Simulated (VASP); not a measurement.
# Cd3C at 2 levels of theory: results, times and hardware

The system is a crystal of composition Cd3C. A relaxation of cell and atoms at the r²SCAN level (4 atoms, 4×4×4 k mesh) took 5.4 min in VASP, with 1 MPI rank on an Intel Xeon Platinum 8488C (Sapphire Rapids).

Starting cell: 4 atoms, space group Pm-3m, edges of 4.261 Å, angles of 90°, 19.34 Å³ per atom. Relaxations of cell and atoms, computed with VASP 6.6.1. Settings: plane waves to 600 eV with PAW (C, Cd); no spin polarisation.

| Method | k mesh | Relaxed volume (Å³/atom) | Gap (eV) | Wall time | Hardware |
| --- | --- | --- | --- | --- | --- |
| PBE | 12×12×12 | 18.22 | none | 4.2 min | 1 MPI rank, Intel Xeon Platinum 8259CL (Cascade Lake) |
| r²SCAN | 4×4×4 | 17.52 | none | 5.4 min | 1 MPI rank, Intel Xeon Platinum 8488C (Sapphire Rapids) |

No ratio is drawn from the two times, since the runs differ in hardware and settings. The time of r²SCAN includes a first step with PBE, which took 32 s. A busy host probably lengthened the run of r²SCAN.

Each step of the r²SCAN run was launched with `mpirun -np 1 vasp_std > vasp.out`.

Each time is the wall time of a single run on a host shared with other jobs, which makes it rough. The results hold for the settings shown, and need not be converged.
